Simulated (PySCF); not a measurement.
# Timings for C2H13NOSi3: B97-2 and PBE0

C2H13NOSi3 (SMILES CN(C)[SiH]([SiH3])O[SiH3]) has 20 atoms, and is taken here as neutral and with spin multiplicity 1. An NMR calculation at the PBE0/pcSseg-1 level (205 basis functions) took 81 s in PySCF, on 1 thread of an Arm Neoverse N1. Every run below took under five minutes.

Neighbour distances include: Si–Si 2.35 Å, Si–O 1.66 to 1.68 Å, Si–N 1.73 Å, C–N 1.44 Å. NMR calculations, run with PySCF 2.14.0 (with in-house routines). Settings: pcSseg-1 (205 functions); density fitting. Each one ran with 1 thread of an Arm Neoverse N1.

| Method | Mean C shielding (ppm) | Mean H shielding (ppm) | HOMO–LUMO gap (eV) | Wall time | Notes |
| --- | --- | --- | --- | --- | --- |
| B97-2 | 142.6 | 27.88 | 6.51 | 63 s |  |
| PBE0 | 143.1 | 27.72 | 6.73 | 81 s | also field gradients and fields on a grid |

No cost ratio is given, since the runs differ in settings.

Times are wall-clock times, each measured once on a shared host, where other jobs can slow it. The results hold for the settings shown, and need not be converged.
